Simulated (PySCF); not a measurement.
# What ωB97X and PBE0 cost for LiGeSiPH7O

LiGeSiPH7O has 12 atoms, and is taken here with a charge of +1 and with spin multiplicity 1. A run at the PBE0-D3(BJ)/def2-TZVP level (209 basis functions) finished in 11 s in PySCF, on 1 thread of an Intel Xeon Platinum 8375C (Ice Lake). Every run below took under a minute.

Neighbour distances include: Ge–O 1.86 Å, Si–P 2.27 Å, Si–O 1.71 Å, Li–P 2.55 Å. Single points, computed with PySCF 2.14.0 (with in-house routines). Settings: density fitting. Hardware for each run: 1 thread of an Intel Xeon Platinum 8375C (Ice Lake).

| Method | Basis | Energy (hartree) | HOMO–LUMO gap (eV) | Wall time |
| --- | --- | --- | --- | --- |
| PBE0-D3(BJ) | def2-TZVP (209 functions) | −2794.13332 | 7.03 | 11 s |
| ωB97X-D3(BJ) | pcseg-1 (121 functions) | −2794.44216 | 11.04 | 5.6 s |

No ratio is drawn from the two times, since the runs differ in settings.

Times are wall-clock times, each measured once on a host shared with other jobs, which makes it rough. The results hold for the settings shown, and need not be converged.
